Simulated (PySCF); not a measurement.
# How long does B3LYP take for C7H9Br?

C7H9Br (SMILES C=C(C)C(=C)C=CBr) has 17 atoms, and is taken here as neutral and with spin multiplicity 1. A TDDFT calculation at the B3LYP/def2-SVPD level (253 basis functions) finished in 64 s in PySCF, on 1 thread of an Intel Xeon Platinum 8259CL (Cascade Lake). Every run below took under five minutes.

Neighbour distances: C–Br 1.88 Å, C–C 1.34 to 1.50 Å, C–H 1.09 to 1.10 Å. TDDFT calculation with polarisability, run with PySCF 2.14.0 (with in-house routines). Settings: def2-SVPD (253 functions); density fitting; continuum solvent, dichloromethane. B3LYP (6 singlets) took 64 s on 1 thread of an Intel Xeon Platinum 8259CL (Cascade Lake). Result: lowest singlet excitation 4.65 eV, HOMO–LUMO gap 5.06 eV.

The geometry is the same as above. NMR calculation, run with PySCF 2.14.0 (with in-house routines). Settings: pcSseg-1 (205 functions); density fitting; continuum solvent, dichloromethane. PBE0 took 45 s on 1 thread of an Intel Xeon Platinum 8259CL (Cascade Lake). Result: mean C shielding 63.7 ppm, mean H shielding 26.54 ppm, HOMO–LUMO gap 5.51 eV.

Times are wall-clock times, each measured once on a host shared with other jobs, which makes it rough. Results belong to these settings; their convergence is not shown here.
